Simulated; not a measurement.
# The cost of calculations on C3H9DyO3

C3H9DyO3 has 16 atoms, and is taken here as neutral and with spin multiplicity 6, which need not be its ground state. A run at the RPA@PBE/def2-TZVP level (333 basis functions) took 4.0 min, on 4 threads of an AMD EPYC, building on an earlier run.

Neighbour distances: Dy–O 2.03 Å, C–O 1.39 Å, C–H 1.12 Å. Single points, run with an electronic-structure code. Settings: unrestricted; core potential; started from an earlier run. Each one ran with 4 threads of an AMD EPYC.
- BLYP-D4 (def2-TZVP, 333 functions; no search from other starts): 2.9 min; energy −1230.06777 hartree
- PBE-D4 (def2-TZVP, 333 functions; no search from other starts; also forces): 5.3 min; energy −1229.85493 hartree, dipole 1.93 D
- r²SCAN-D4 (def2-TZVP, 333 functions; no search from other starts): 16 min; energy −1229.72936 hartree
- PBE0-D4 (def2-SVP, 207 functions): 17 min; energy −1229.26474 hartree
- MP2 (def2-TZVP, 333 functions; 10 frozen orbitals; no search from other starts): 4.8 min; energy −1227.86958 hartree, correlation energy −2.29103 hartree
- RPA@PBE (def2-TZVP, 333 functions; 10 frozen orbitals; no search from other starts): 4.0 min; energy −1228.73746 hartree, correlation energy −3.37610 hartree

No ratio to PBE-D4/def2-TZVP is drawn for the higher levels, since the runs differ in settings.

The RPA@PBE/def2-TZVP run was launched with `dft run in.yaml --threads 4 --pin off --events-out ev --progress --plain --max-ram 6963MiB`.

Each time is the wall time of a single run on a shared host, where other jobs can slow it. The times of the program are those of a development build of December 2026. Unless noted, its times include a search for a lower state from other starts. The results hold for the settings shown, and need not be converged.
